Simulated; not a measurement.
# Timings for AlH3S3: HF and r²SCAN

AlH3S3 has 7 atoms, and is taken here as neutral and with spin multiplicity 1. A run at the r²SCAN-D4/def2-SVP level (87 basis functions) finished in 1.8 s, on 2 threads of an Arm Neoverse V2. Every run below took under ten seconds.

Neighbour distances: S–S 2.05 to 2.11 Å, Al–S 2.22 to 2.46 Å, S–H 1.34 Å, Al–H 1.53 Å. Single points, run with an electronic-structure code. Hardware for each run: 2 threads of an Arm Neoverse V2.
- r²SCAN-D4 (def2-SVP, 87 functions; no search from other starts): 1.8 s; energy −1438.28025 hartree, HOMO–LUMO gap 3.80 eV
- HF (STO-3G, 39 functions): 0.14 s; energy −1420.30922 hartree

No ratio is drawn from the two times, since the runs differ in settings.

The r²SCAN-D4/def2-SVP run was launched with `dft run input.yaml --threads 2 --pin off --max-ram 5220MiB --events-out events.jsonl --progress --plain --runs-dir runs`.

Times are wall-clock times, each measured once on a shared host, where other jobs can slow it. The times of the program are those of a development build of December 2026. Unless noted, its times include a search for a lower state from other starts. Results belong to these settings; their convergence is not shown here.
